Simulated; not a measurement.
# Timings for C5H3N3O3Sn: PBE, MP2 and more

C5H3N3O3Sn has 15 atoms, and is taken here as neutral and with spin multiplicity 1. A run at the MP2/def2-SVP level (195 basis functions) took 4.9 s, on 4 threads of an Arm Neoverse V1, building on an earlier run. Every run below took under a minute.

Neighbour distances include: Sn–N 2.01 Å, Sn–C 2.09 Å, C–O 1.17 Å, C–N 1.21 Å. Single points, computed with an electronic-structure code. Settings: no search from other starts; core potential; started from an earlier run. Each one ran with 4 threads of an Arm Neoverse V1.
- PBE-D4 (def2-TZVP, 409 functions): 7.5 s; energy −796.23618 hartree, HOMO–LUMO gap 4.65 eV
- r²SCAN-D4 (def2-TZVP, 409 functions): 16 s; energy −796.65276 hartree, HOMO–LUMO gap 5.15 eV
- HF (def2-TZVP, 409 functions): 14 s; energy −792.69433 hartree, HOMO–LUMO gap 13.77 eV
- BHLYP-D4 (def2-TZVP, 409 functions): 19 s; energy −796.48651 hartree, HOMO–LUMO gap 9.44 eV
- PBE0-D4 (def2-TZVP, 409 functions; also forces): 27 s; energy −796.22683 hartree, HOMO–LUMO gap 7.05 eV, dipole 5.84 D
- MP2 (def2-SVP, 195 functions; 15 frozen orbitals): 4.9 s; energy −793.71633 hartree, correlation energy −1.72982 hartree

No ratio to PBE-D4/def2-TZVP is drawn for the higher levels, because of different settings or a start from an earlier run.

The MP2/def2-SVP run was launched with `dft run in.yaml --threads 4 --pin off --events-out ev --progress --plain --max-ram 6963MiB`.

Times are wall-clock times, each measured once on a shared host, where other jobs can slow it. The program was a development build of December 2026, and later builds may differ in speed. Results belong to these settings; their convergence is not shown here.
